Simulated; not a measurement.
# How long does HSE06 take for PdS2?

PdS2 has 3 atoms, and is taken here as neutral and with spin multiplicity 1. A run at the HSE06-D4/def2-TZVP level (114 basis functions) needed 1.9 s, on 2 threads of an Arm Neoverse V2, building on an earlier run. Every run below took under ten seconds.

Neighbour distances: Pd–S 2.08 Å. Single points, run with an electronic-structure code. Settings: def2-TZVP (114 functions); no search from other starts; core potential; started from an earlier run. Each one ran with 2 threads of an Arm Neoverse V2.

| Method | Energy (hartree) | HOMO–LUMO gap (eV) | Dipole (D) | Wall time | Notes |
| --- | --- | --- | --- | --- | --- |
| PBE-D4 | −923.98930 | 0.19 | 0.35 | 1.4 s | also forces |
| r²SCAN-D4 | −924.28156 | 0.32 | – | 3.7 s |  |
| HF | −921.97237 | 7.46 | – | 4.6 s |  |
| HSE06-D4 | −923.96225 | 1.17 | – | 1.9 s |  |
| PBE0-D4 | −923.97553 | 1.93 | – | 1.7 s |  |

No ratio to PBE-D4 is drawn for r²SCAN-D4, HSE06-D4 or PBE0-D4, since the runs differ in settings.

The HSE06-D4 run was launched with `dft run in.yaml --threads 2 --pin off --events-out ev --progress --plain --max-ram 4352MiB`.

Each time is the wall time of a single run on a host shared with other jobs, which makes it rough. The program was a development build of December 2026, and later builds may differ in speed. Results belong to these settings; their convergence is not shown here.
